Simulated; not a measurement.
# How long does CCSD(T) take for GeSiH7Cl?

GeSiH7Cl has 10 atoms, and is taken here as neutral and with spin multiplicity 1. A run at the CCSD(T)/def2-TZVPP level (230 basis functions) needed 55 s, on 4 threads of an Intel Xeon Platinum 8488C (Sapphire Rapids). Every run below took under a minute.

Neighbour distances: Ge–Cl 2.15 Å, Ge–H 1.53 Å, Si–H 1.48 to 1.49 Å. No bond of normal length joins GeH3Cl and SiH4, which come within 2.95 Å. The geometry need not be a minimum. Single points, run with an electronic-structure code. Each one ran with 4 threads of an Intel Xeon Platinum 8488C (Sapphire Rapids).

| Method | Basis | Energy (hartree) | Correlation energy (hartree) | HOMO–LUMO gap (eV) | Wall time | Notes |
| --- | --- | --- | --- | --- | --- | --- |
| BLYP-D4 | def2-TZVPP (230 functions) | −2830.98065 | – | – | 1.3 s |  |
| PBE-D4 | def2-TZVPP (230 functions) | −2830.26573 | – | – | 1.2 s |  |
| B97M-V | def2-TZVPP (230 functions) | −2830.35910 | – | – | 3.8 s |  |
| r²SCAN-D4 | def2-TZVPP (230 functions) | −2830.86539 | – | – | 2.2 s |  |
| HF | STO-3G (43 functions) | −2796.04404 | – | – | 0.15 s |  |
| B3LYP-D4 | def2-TZVPP (230 functions) | −2831.04251 | – | – | 1.8 s |  |
| PBE0-D4 | def2-TZVPP (230 functions) | −2830.39611 | – | 8.47 | 2.1 s |  |
| ωB97M-V | def2-TZVPP (230 functions) | −2830.74731 | – | – | 4.7 s |  |
| B2PLYP | def2-TZVPP (230 functions) | −2830.30781 | – | – | 3.0 s | 19 frozen orbitals |
| MP2 | def2-QZVPP (439 functions) | −2828.87779 | −0.89333 | – | 14 s | 19 frozen orbitals |
| RPA@PBE | def2-TZVPP (230 functions) | −2828.92975 | −1.06996 | – | 2.6 s | 19 frozen orbitals |
| CCSD(T) | def2-TZVPP (230 functions) | −2828.59978 | −0.68001 | – | 55 s | 19 frozen orbitals |

At the same numerical settings on the same kind of machine, B2PLYP/def2-TZVPP took about 2.5 times as long as PBE-D4/def2-TZVPP, RPA@PBE/def2-TZVPP about 2.2 times and CCSD(T)/def2-TZVPP about 45 times. No ratio to PBE-D4/def2-TZVPP is drawn for MP2/def2-QZVPP, since the runs differ in settings.

The CCSD(T)/def2-TZVPP run was launched with `dft run in.yaml --threads 4 --pin off --events-out ev --progress --plain --max-ram 9574MiB`.

Each time is the wall time of a single run on a shared host, where other jobs can slow it. The times of the program are those of a development build of December 2026. Unless noted, its times include a search for a lower state from other starts. Results belong to these settings; their convergence is not shown here.
